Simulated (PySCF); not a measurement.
# The cost of calculations on C3H12OSi3

C3H12OSi3 (SMILES [SiH3]O[SiH]([SiH3])C1CC1) has 19 atoms, and is taken here as neutral and with spin multiplicity 1. An NMR calculation at the PBE0/pcSseg-1 level (200 basis functions) took 16 s in PySCF, on 1 thread of an AMD EPYC 9R45 (Zen 5). Every run below took under a minute.

Neighbour distances include: Si–Si 2.30 Å, Si–O 1.62 to 1.63 Å, Si–C 1.89 Å, C–C 1.49 to 1.50 Å. NMR calculations, run with PySCF 2.14.0 (with in-house routines). Settings: density fitting. Each one ran with 1 thread of an AMD EPYC 9R45 (Zen 5).

| Method | Basis | Mean C shielding (ppm) | Mean H shielding (ppm) | HOMO–LUMO gap (eV) | Wall time | Notes |
| --- | --- | --- | --- | --- | --- | --- |
| PBE0 | pcSseg-1 (200 functions) | 184.0 | 28.96 | 7.42 | 16 s | also field gradients |
| ωB97X | MINI (59 functions) | 225.6 | 29.27 | 12.66 | 4.6 s |  |

No cost ratio is given, since the runs differ in settings.

Times are wall-clock times, each measured once on a shared host, where other jobs can slow it. Results belong to these settings; their convergence is not shown here.
